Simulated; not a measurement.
# How long does CCSD(T) take for Li3N3H6?

Li3N3H6 has 12 atoms, and is taken here as neutral and with spin multiplicity 1. A run at the CCSD(T)/def2-TZVPP level (234 basis functions) finished in 5.3 min, on 4 threads of an Intel Xeon at 2.5 GHz, building on an earlier run. Every run below took under ten minutes.

Neighbour distances: Li–N 1.92 Å, Li–Li 2.88 Å, N–H 1.03 Å. Single points, run with an electronic-structure code. Settings: no search from other starts. Each run used 4 threads of an Intel Xeon at 2.5 GHz.

| Method | Basis | Energy (hartree) | Correlation energy (hartree) | HOMO–LUMO gap (eV) | Wall time | Notes |
| --- | --- | --- | --- | --- | --- | --- |
| LDA | def2-TZVP (171 functions) | −188.87589 | – | 3.92 | 2.0 s | started from an earlier run |
| PBE-D4 | def2-TZVP (171 functions) | −190.40177 | – | 3.80 | 2.7 s | started from an earlier run |
| r²SCAN-D4 | def2-TZVP (171 functions) | −190.55932 | – | 4.54 | 4.1 s | started from an earlier run |
| HF | 6-31G (66 functions) | −189.29700 | – | 10.95 | 0.76 s |  |
| BHLYP-D4 | def2-TZVP (171 functions) | −190.57472 | – | 7.45 | 3.9 s | started from an earlier run |
| PBE0-D4 | def2-TZVP (171 functions) | −190.41965 | – | 5.74 | 3.4 s | started from an earlier run |
| r²SCAN0-D4 | def2-TZVP (171 functions) | −190.53343 | – | 6.23 | 5.0 s | started from an earlier run |
| B2PLYP | def2-TZVP (171 functions) | −190.52193 | – | – | 6.0 s | 3 frozen orbitals; started from an earlier run |
| MP2 | def2-TZVP (171 functions) | −190.21832 | −0.80255 | – | 2.6 s | 3 frozen orbitals; started from an earlier run |
| RPA@PBE | def2-TZVP (171 functions) | −190.69996 | −1.31889 | – | 4.7 s | 3 frozen orbitals; started from an earlier run |
| CCSD(T) | def2-TZVPP (234 functions) | −190.31287 | −0.89205 | – | 5.3 min | 3 frozen orbitals; started from an earlier run |

No ratio to PBE-D4/def2-TZVP is drawn for the higher levels, because of different settings or a start from an earlier run.

The CCSD(T)/def2-TZVPP run was launched with `dft run in.yaml --threads 4 --pin off --events-out ev --progress --plain --max-ram 3916MiB`.

Times are wall-clock times, each measured once on a shared host, where other jobs can slow it. The program was a development build of December 2026, and later builds may differ in speed. Results belong to these settings; their convergence is not shown here.
